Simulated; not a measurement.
# How long does RPA@PBE take for Li8S4?

Li8S4 has 12 atoms, and is taken here with a charge of −1 and with spin multiplicity 2. A run at the RPA@PBE/def2-TZVPD level (320 basis functions) finished in 34 s, on 4 threads of an Arm Neoverse V1, building on an earlier run. Every run below took under a minute.

Neighbour distances: Li–S 2.24 to 2.76 Å, Li–Li 2.58 to 2.97 Å. Single points, run with an electronic-structure code. Settings: unrestricted; no search from other starts. Each run used 4 threads of an Arm Neoverse V1.

| Method | Basis | Energy (hartree) | Correlation energy (hartree) | Wall time | Notes |
| --- | --- | --- | --- | --- | --- |
| PBE-D4 | def2-TZVPD (320 functions) | −1652.76149 | – | 18 s | started from an earlier run; also forces |
| r²SCAN-D4 | def2-TZVPD (320 functions) | −1653.48720 | – | 34 s | started from an earlier run |
| HF | STO-3G (76 functions) | −1632.25680 | – | 0.80 s |  |
| LC-ωPBE | def2-TZVPD (320 functions) | −1653.04939 | – | 21 s | started from an earlier run |
| PBE0-D4 | def2-TZVPD (320 functions) | −1652.92799 | – | 31 s | started from an earlier run |
| r²SCANh-D4 | def2-TZVPD (320 functions) | −1653.47949 | – | 44 s | started from an earlier run |
| PBE-QIDH | def2-TZVPD (320 functions) | −1652.60483 | – | 37 s | 20 frozen orbitals; started from an earlier run |
| MP2 | def2-TZVPD (320 functions) | −1651.44494 | −1.05191 | 24 s | 20 frozen orbitals; started from an earlier run |
| RPA@PBE | def2-TZVPD (320 functions) | −1652.18297 | −1.86243 | 34 s | 20 frozen orbitals; started from an earlier run |

No ratio to PBE-D4/def2-TZVPD is drawn for the higher levels, since the runs differ in settings. The highest filled level lies above zero in at least one run, where the extra charge is then held only by the finite basis.

The RPA@PBE/def2-TZVPD run was launched with `dft run in.yaml --threads 4 --pin off --events-out ev --progress --plain --max-ram 4787MiB`.

Times are wall-clock times, each measured once on a shared host, where other jobs can slow it. The times of the program are those of a development build of December 2026. The results hold for the settings shown, and need not be converged.
